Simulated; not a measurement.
The cost of calculations on Li3Ag2Ge3

The system is a periodic cell of composition Li3Ag2Ge3. A relaxation of cell and atoms at the r²SCAN level (16 atoms, 5×5×5 k mesh) took 20 s, on 6 threads of an AMD EPYC 9R45 (Zen 5). Every run below took under five minutes.

Starting cell: 16 atoms, edges of 6.169, 6.169 and 6.213 Å, angles of 90°, 14.78 Å³ per atom. Relaxations of cell and atoms, run with an electronic-structure code. Settings: no spin polarisation.

Method  Basis                         k mesh  Relaxed volume (Å³/atom)  Gap (eV)  Wall time  Hardware                                                 Notes
PBEsol  PAW, 420 eV                   6×6×6   15.81                     none      4.4 min    4 threads, Intel Xeon at 2.5 GHz (Skylake/Cascade Lake)  also fields on a grid
r²SCAN  PAW (an earlier set), 500 eV  5×5×5   16.17                     none      20 s       6 threads, AMD EPYC 9R45 (Zen 5)

No cost ratio is given, since the runs differ in hardware and settings.

The r²SCAN run was launched with:
    dft run input.yaml --threads 6 --pin off --max-ram 14336MiB --backend cpu --events-out ev --progress --plain --runs-dir out

Each time is the wall time of a single run on a host shared with other jobs, which makes it rough. The program was a development build of December 2026, and later builds may differ in speed. Results belong to these settings; their convergence is not shown here.
